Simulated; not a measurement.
What PBE and HSE06 cost for Ca2SeS

The system is a crystal of composition Ca2SeS. A run at the HSE06 level (4 atoms, 4×4×4 k mesh) needed 76 s, on 4 threads of an Arm Neoverse N1.

Cell: 4 atoms, space group P4/mmm, edges of 4.084, 4.084 and 5.820 Å, angles of 90°, 24.26 Å³ per atom. Single points with forces, stress and bands on a path, computed with an electronic-structure code. Settings: no spin polarisation. Each one ran with 4 threads of an Arm Neoverse N1.

Method  Basis        k mesh  Gap (eV)  Pressure (GPa)  Wall time  Notes
PBE     PAW, 420 eV  6×6×4   2.15      1.4             3.2 s
r²SCAN  PAW, 500 eV  6×6×4   2.60      0.9             7.0 s
HSE06   PAW, 420 eV  4×4×4   3.14      1.1             76 s       also fields on a grid

No ratio to PBE is drawn for r²SCAN or HSE06, since the runs differ in settings.

The HSE06 run was launched with:
    dft run input.yaml --threads 4 --pin off --max-ram 3686MiB --backend cpu --events-out ev --progress --plain --runs-dir out

Times are wall-clock times, each measured once on a host shared with other jobs, which makes it rough. The program was a development build of December 2026, and later builds may differ in speed. Gaps are read on the k mesh, which can miss the band edges. Results belong to these settings; their convergence is not shown here.
